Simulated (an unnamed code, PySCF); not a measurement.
How long does CCSD(T) take for GeSi2NH9?

GeSi2NH9 (SMILES [SiH3]N[SiH2][GeH3]) has 13 atoms, and is taken here as neutral and with spin multiplicity 1. A run at the CCSD(T)/def2-SVP level (127 basis functions) finished in 16 s in the unnamed code, on 2 threads of an Intel Xeon at 2.7 GHz.

Neighbour distances include: Ge–Si 2.38 Å, Si–N 1.74 to 1.75 Å, Ge–H 1.54 Å, Si–H 1.49 to 1.50 Å. NMR calculations, computed with PySCF 2.14.0 (with in-house routines). Settings: pcSseg-1 (151 functions); density fitting. Each one ran with 1 thread of an Arm Neoverse V1.

Method   Mean H shielding (ppm)  HOMO–LUMO gap (eV)
OPBE     27.33                   5.29
PBE      27.23                   5.12
B3LYP    27.61                   6.90
PBE0     27.43                   7.28
ωB97X-D  27.62                   10.93

Another geometry was used too. Neighbour distances include: Ge–Si 2.40 Å, Si–N 1.75 Å, Ge–H 1.54 to 1.55 Å, Si–H 1.49 to 1.50 Å. Single points, computed with the unnamed code. Each run used 2 threads of an Intel Xeon at 2.7 GHz.

Method   Basis                       Energy (hartree)  Correlation energy (hartree)  Wall time  Notes
MP2      def2-TZVPP (289 functions)  −2713.74458       −0.73230                      14 s       20 frozen orbitals
CCSD(T)  def2-SVP (127 functions)    −2713.15644       −0.68626                      16 s       20 frozen orbitals

No cost ratio is given, since the runs differ in settings.

Another geometry was used too. Neighbour distances include: Ge–Si 2.33 Å, Si–N 1.73 Å, Ge–H 1.50 to 1.51 Å, Si–H 1.46 to 1.47 Å. Single point, run with the unnamed code. Settings: def2-SVP (127 functions); no search from other starts. r²SCAN-D4 took 2.5 s on 2 threads of an Intel Xeon at 2.7 GHz. Result: energy −2715.59528 hartree.

The CCSD(T)/def2-SVP run was launched with:
    dft run input.yaml --threads 2 --pin off --max-ram 4350MiB --events-out events.jsonl --progress --plain --runs-dir runs

Each time is the wall time of a single run on a shared host, where other jobs can slow it. The unnamed code was a development build of December 2026, and later builds may differ in speed. Unless noted, its times include a search for a lower state from other starts. The results hold for the settings shown, and need not be converged.
